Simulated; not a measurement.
# Rh4: results and run times by method

Rh4 has 4 atoms, and is taken here with a charge of −1 and with spin multiplicity 2. A run at the RPA@PBE/def2-TZVPD level (160 basis functions) took 35 s, on 4 threads of an Arm Neoverse V1, building on an earlier run. Every run below took under five minutes.

Neighbour distances: Rh–Rh 2.32 to 3.32 Å. Single points, computed with an electronic-structure code. Settings: def2-TZVPD (160 functions); unrestricted; no search from other starts; core potential; started from an earlier run. Each run used 4 threads of an Arm Neoverse V1.

| Method | Energy (hartree) | Correlation energy (hartree) | Wall time | Notes |
| --- | --- | --- | --- | --- |
| BLYP-D4 | −442.25325 | – | 30 s |  |
| PBE-D4 | −442.43491 | – | 40 s | also forces |
| r²SCAN-D4 | −442.45287 | – | 54 s |  |
| HF | −438.87607 | – | 40 s |  |
| B3LYP-D4 | −442.41109 | – | 34 s |  |
| LC-ωPBE | −442.18301 | – | 62 s |  |
| PBE0-D4 | −442.17798 | – | 34 s |  |
| MP2 | −440.65572 | −1.77965 | 41 s | no frozen orbitals |
| RPA@PBE | −441.36762 | −2.98004 | 35 s | no frozen orbitals |

No ratio to PBE-D4 is drawn for the higher levels, since the runs differ in settings. The highest filled level lies above zero in at least one run, where the extra charge is then held only by the finite basis. ⟨S²⟩ of the unrestricted determinant reaches 5.28, against 0.75 for a pure spin state.

The RPA@PBE run was launched with `dft run in.yaml --threads 4 --pin off --events-out ev --progress --plain --max-ram 3916MiB`.

Times are wall-clock times, each measured once on a host shared with other jobs, which makes it rough. The program was a development build of December 2026, and later builds may differ in speed. The results hold for the settings shown, and need not be converged.
